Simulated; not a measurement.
# YScO3: results and run times by method

The system is a crystal of composition YScO3. A run at the HSE06 level (10 atoms, 6×6×2 k mesh) took 6.9 min, on 4 threads of an Intel Xeon at 2.5 GHz (Skylake/Cascade Lake).

Cell: 10 atoms, space group P6_3/mmc, edges of 3.565, 3.565 and 12.270 Å, angles of 90°, 90° and 120°, 13.51 Å³ per atom. Single points with forces, stress and bands on a path, run with an electronic-structure code. Settings: no spin polarisation. Each one ran with 4 threads of an Intel Xeon at 2.5 GHz (Skylake/Cascade Lake).
- PBE (plane waves to 420 eV with PAW; 12×12×2 mesh): 18 s; gap 3.28 eV, pressure 2.5 GPa, largest force 0.037 eV/Å
- r²SCAN (plane waves to 500 eV with PAW; 12×12×2 mesh; also fields on a grid): 24 s; gap 3.74 eV, pressure 0.0 GPa, largest force 0.000 eV/Å
- HSE06 (plane waves to 420 eV with PAW; 6×6×2 mesh; also fields on a grid): 6.9 min; gap 4.91 eV, pressure −0.8 GPa, largest force 0.000 eV/Å
- PBE0 (plane waves to 420 eV with PAW; 6×6×2 mesh): 12 min; gap 5.66 eV, pressure −0.8 GPa, largest force 0.005 eV/Å

No ratio to PBE is drawn for r²SCAN, HSE06 or PBE0, since the runs differ in settings.

Starting cell: 10 atoms, space group P6_3/mmc, edges of 3.591, 3.591 and 12.444 Å, angles of 90°, 90° and 120°, 13.89 Å³ per atom. Relaxations of cell and atoms, computed with an electronic-structure code. Settings: a 9×9×2 k mesh; no spin polarisation.
- PBE (plane waves to 420 eV with PAW (an earlier set); also fields on a grid): 19 s on 4 threads of an Intel Xeon Platinum 8488C (Sapphire Rapids); relaxed volume 13.73 Å³/atom, gap 3.25 eV
- r²SCAN (plane waves to 500 eV with PAW (an earlier set)): 18 s on 8 threads of an Intel Xeon Platinum 8259CL (Cascade Lake); relaxed volume 13.52 Å³/atom, gap 3.73 eV

No cost ratio is given, since the runs differ in hardware and settings.

The HSE06 run was launched with `dft run input.yaml --threads 4 --pin off --max-ram 6451MiB --backend cpu --events-out ev --progress --plain --runs-dir out`.

Times are wall-clock times, each measured once on a host shared with other jobs, which makes it rough. The program was a development build of December 2026, and later builds may differ in speed. Gaps are read on the k mesh, which can miss the band edges. Results belong to these settings; their convergence is not shown here.
